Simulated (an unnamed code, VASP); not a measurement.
Timings for RhAl: PBE, B3LYP and more

The system is a crystal of composition RhAl. A relaxation of cell and atoms at the B3LYP level (2 atoms, 5×5×5 k mesh) took 20 s in the unnamed code, on one NVIDIA H100 GPU and 2 threads of an AMD EPYC 7R13 (Zen 3).

Starting cell: 2 atoms, space group Pm-3m, edges of 2.977 Å, angles of 90°, 13.20 Å³ per atom. Relaxations of cell and atoms, run with the unnamed code. Settings: no spin polarisation.

Method   Basis        k mesh    Relaxed volume (Å³/atom)  Gap (eV)  Wall time  Hardware                                            Notes
PBE      PAW, 420 eV  6×6×6     13.53                     none      3.4 s      1 thread, Arm Neoverse V1
r²SCAN   PAW, 500 eV  14×14×14  13.20                     none      18 s       1 thread, Arm Neoverse V1                           also fields on a grid
B3LYP    PAW, 420 eV  5×5×5     13.51                     none      20 s       1 × NVIDIA H100 + 2 threads, AMD EPYC 7R13 (Zen 3)  also fields on a grid
HSE06    PAW, 420 eV  5×5×5     13.06                     0.06      36 s       2 threads, Intel Xeon at 2.7 GHz                    also fields on a grid
PBEsol0  PAW, 420 eV  5×5×5     12.84                     none      18 s       1 × NVIDIA H100 + 2 threads, AMD EPYC 7R13 (Zen 3)  also fields on a grid

No ratio to PBE is drawn for the higher levels, since the runs differ in hardware or settings.

The cell is the same as at the start above. Single points, run with VASP 6.6.1. Settings: no spin polarisation.

Method  Basis                    k mesh  Gap (eV)  Pressure (GPa)  Hardware                           Notes
PBE     PAW (Al, Rh_pv), 520 eV  9×9×9   none      5.0             1 MPI rank, AMD EPYC 9R45 (Zen 5)  also bands on a path
r²SCAN  PAW (Al, Rh_pv), 520 eV  9×9×9   none      0.1             1 MPI rank, AMD EPYC 9R45 (Zen 5)  also bands on a path
PBE0    PAW (Al, Rh_pv), 400 eV  4×4×4   none      0.5             1 MPI rank, AMD EPYC 7R13 (Zen 3)  also fields on a grid

Each step of the PBE0 run was launched with:
    mpirun -np 1 vasp_std > vasp.out

Times are wall-clock times, each measured once on a shared host, where other jobs can slow it. Other jobs may have used the GPU too. The unnamed code was a development build of December 2026, and later builds may differ in speed. Gaps are read on the k mesh, which can miss the band edges. The 4×4×4 mesh is coarse, and a denser one would cost more. Results belong to these settings; their convergence is not shown here.
